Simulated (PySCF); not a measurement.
[The picture that belongs here is missing.]

Figure. CH₄Si, SMILES `C=[SiH2]`. Localised orbital locator (LOL) in the molecular plane, with bond paths and bond critical points (dots).

Method: M06-2X/6-31+G*; geometry: GFN2-xTB; program: PySCF.

Question: At which bond critical points in this plane is charge locally concentrated, and at which depleted?

Answer: Concentrated (∇²ρ < 0): C1–H4 and C1–H3 (−0.95 a.u.). Depleted (∇²ρ > 0): C1–Si2 (+0.54 a.u., H = −0.068); Si2–H5 and Si2–H6 (+0.18 a.u., H = −0.081). A positive Laplacian with clearly negative H marks a strongly polar covalent bond, whose critical point lies close to the core of the less electronegative atom.

Question: Where along C1–H4 does the critical point lie?

Answer: 0.69 Å from C1 and 0.39 Å from H4.

Command: `OMP_NUM_THREADS=1 python input.py`. 5.9 s on 1 thread of Intel(R) Xeon(R) Processor @ 2.30GHz (shared host), peak memory 0.28 GiB
